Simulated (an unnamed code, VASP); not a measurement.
# What r²SCAN cost for NbBS4

The system is a crystal of composition NbBS4. A relaxation of cell and atoms at the r²SCAN+rVV10 level (6 atoms, 4×8×4 k mesh) took 11 min in the unnamed code, on 2 threads of an Intel Xeon at 2.5 GHz (Skylake/Cascade Lake).

Starting cell: 6 atoms, space group P2/m, edges of 5.218, 3.073 and 6.044 Å, angles of 90°, 80° and 90°, 15.91 Å³ per atom. Relaxation of cell and atoms, run with the unnamed code. Further output: fields on a grid. Settings: plane waves to 500 eV with PAW; a 4×8×4 k mesh; no spin polarisation. r²SCAN+rVV10 took 11 min on 2 threads of an Intel Xeon at 2.5 GHz (Skylake/Cascade Lake). Result: relaxed volume 17.86 Å³/atom, gap 0.06 eV.

The cell is the same as at the start above. Single point with forces, stress and fields on a grid, run with VASP 6.6.1. Settings: plane waves to 500 eV with PAW (B, Nb_sv, S); a 4×6×4 k mesh; no spin polarisation; PBEsol. Result: no gap, pressure −0.2 GPa, largest force 0.017 eV/Å.

The r²SCAN+rVV10 run was launched with `dft run input.yaml --threads 2 --pin off --max-ram 2211MiB --backend cpu --events-out ev --progress --plain --runs-dir out`.

Each time is the wall time of a single run on a shared host, where other jobs can slow it. The unnamed code was a development build of December 2026, and later builds may differ in speed. Gaps are read on the k mesh, which can miss the band edges. Results belong to these settings; their convergence is not shown here.
